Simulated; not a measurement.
# What PBE and r²SCAN cost for TiAg

The system is a crystal of composition TiAg. A run at the r²SCAN level (4 atoms, 10×10×10 k mesh) finished in 44 s, on 1 thread of an Intel Xeon Platinum 8488C (Sapphire Rapids). Every run below took under a minute.

Starting cell: 4 atoms, space group Fd-3m, edges of 4.591 Å, angles of 60°, 17.11 Å³ per atom. Relaxation of cell and atoms, computed with an electronic-structure code. Further output: populations and fields on a grid. Settings: plane waves to 420 eV with PAW; a 10×10×10 k mesh; spin-polarised. PBE took 57 s on 1 thread of an Intel Xeon Platinum 8488C (Sapphire Rapids). Result: relaxed volume 17.33 Å³/atom, no gap, net moment 2.48 μB.

Another cell: 4 atoms, space group Fd-3m, edges of 4.611 Å, angles of 60°, 17.33 Å³ per atom. Single point with forces, stress and populations, computed with an electronic-structure code. Settings: plane waves to 500 eV with PAW; a 10×10×10 k mesh; spin-polarised. r²SCAN took 44 s on 1 thread of an Intel Xeon Platinum 8488C (Sapphire Rapids). Result: no gap, pressure −1.3 GPa, net moment 2.85 μB.

The r²SCAN run was launched with `dft run input.yaml --threads 1 --pin off --max-ram 2560MiB --backend cpu --events-out ev --progress --plain --runs-dir out`.

Each time is the wall time of a single run on a shared host, where other jobs can slow it. The times of the program are those of a development build of December 2026. With spin, its times can include a search for a lower state. Some runs may not have reached the lowest state. The results hold for the settings shown, and need not be converged.
